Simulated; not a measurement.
# Be4: results and run times by method

Be4 has 4 atoms, and is taken here with a charge of −1 and with spin multiplicity 4, which need not be its ground state. A run at the CCSD(T)/def2-TZVPPD level (88 basis functions) took 7.5 s, on 4 threads of an Arm Neoverse V1, building on an earlier run.

Neighbour distances: Be–Be 1.92 to 2.14 Å. Single points, computed with an electronic-structure code. Settings: unrestricted; no search from other starts. Hardware for each run: 4 threads of an Arm Neoverse V1.

| Method | Basis | Energy (hartree) | Correlation energy (hartree) | Wall time | Notes |
| --- | --- | --- | --- | --- | --- |
| BLYP | def2-TZVPD (88 functions) | −58.78821 | – | 1.6 s | started from an earlier run |
| PBE | def2-TZVPD (88 functions) | −58.70584 | – | 1.4 s | started from an earlier run |
| r²SCAN | def2-TZVPD (88 functions) | −58.79107 | – | 13 s | started from an earlier run |
| HF | 6-31G (36 functions) | −58.35183 | – | 0.15 s |  |
| B3LYP | def2-TZVPD (88 functions) | −58.83932 | – | 1.8 s | started from an earlier run |
| HSE06 | def2-TZVPD (88 functions) | −58.71694 | – | 1.7 s | started from an earlier run |
| ωB97M-V | def2-TZVPD (88 functions) | −58.76067 | – | 9.0 s | started from an earlier run |
| MP2 | def2-TZVPD (88 functions) | −58.62266 | −0.23462 | 0.40 s | no frozen orbitals; started from an earlier run |
| RPA@PBE | def2-TZVPD (88 functions) | −58.92035 | −0.56646 | 1.2 s | no frozen orbitals; started from an earlier run |
| CCSD(T) | def2-TZVPPD (88 functions) | −58.69909 | −0.31105 | 7.5 s | no frozen orbitals; started from an earlier run |

No ratio to PBE/def2-TZVPD is drawn for the higher levels, because of different settings or a start from an earlier run. The highest filled level lies above zero in at least one run, where the extra charge is then held only by the finite basis. ⟨S²⟩ of the unrestricted determinant reaches 4.65, against 3.75 for a pure spin state. The T1 diagnostic reaches 0.083, so coupled cluster is less dependable here than usual.

The CCSD(T)/def2-TZVPPD run was launched with `dft run in.yaml --threads 4 --pin off --events-out ev --progress --plain --max-ram 3916MiB`.

Times are wall-clock times, each measured once on a shared host, where other jobs can slow it. The times of the program are those of a development build of December 2026. The results hold for the settings shown, and need not be converged.
